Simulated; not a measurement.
# What PBE and PBE0 cost for C8H5NO2Ru

C8H5NO2Ru has 17 atoms, and is taken here with a charge of +1 and with spin multiplicity 2. A run at the PBE0-D4/def2-TZVP level (411 basis functions) needed 2.9 min, on 4 threads of an Intel Xeon at 2.6 GHz. Every run below took under five minutes.

Neighbour distances include: Ru–C 1.86 to 2.28 Å, C–O 1.15 Å, C–N 1.17 Å, C–C 1.42 to 1.44 Å. Single points, computed with an electronic-structure code. Settings: def2-TZVP (411 functions); unrestricted; no search from other starts; core potential. Each run used 4 threads of an Intel Xeon at 2.6 GHz.
- PBE-D4 (started from an earlier run): 19 s; energy −607.41236 hartree
- r²SCAN-D4 (started from an earlier run): 28 s; energy −607.73089 hartree
- PBE0-D4: 2.9 min; energy −607.35082 hartree

No ratio to PBE-D4 is drawn for r²SCAN-D4 or PBE0-D4, because of different settings or a start from an earlier run.

The PBE0-D4 run was launched with `dft run in.yaml --threads 4 --pin off --events-out ev --progress --plain --max-ram 6963MiB`.

Each time is the wall time of a single run on a host shared with other jobs, which makes it rough. The times of the program are those of a development build of December 2026. The results hold for the settings shown, and need not be converged.
